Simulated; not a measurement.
# The cost of calculations on CH6Al2Sn

CH6Al2Sn (SMILES [AlH2][SnH]1[CH2][AlH]1) has 10 atoms, and is taken here as neutral and with spin multiplicity 1. A geometry optimisation at the PBE0-D4/def2-SVP level (106 basis functions) finished in 93 s, on 1 thread of an Arm Neoverse V2.

Neighbour distances at the start include: Al–Sn 2.60 to 2.61 Å, Sn–C 2.34 Å, Al–C 1.93 Å, Sn–H 1.74 Å. Geometry optimisations, computed with an electronic-structure code. Settings: def2-SVP (106 functions); core potential. Each run used 1 thread of an Arm Neoverse V2.

| Method | Energy (hartree) | Dipole (D) | Wall time |
| --- | --- | --- | --- |
| CAM-B3LYP-D4 | −740.57709 | 1.05 | 95 s |
| PBE0-D4 | −740.34962 | 1.06 | 93 s |

No cost ratio is given, because of possibly different numbers of steps.

The PBE0-D4 run was launched with `dft run input.yaml --threads 1 --pin off --max-ram 2560MiB --backend cpu --events-out ev --progress --plain --runs-dir out`.

Each time is the wall time of a single run on a shared host, where other jobs can slow it. The times of the program are those of a development build of December 2026. Unless noted, its times include a search for a lower state from other starts. The results hold for the settings shown, and need not be converged.
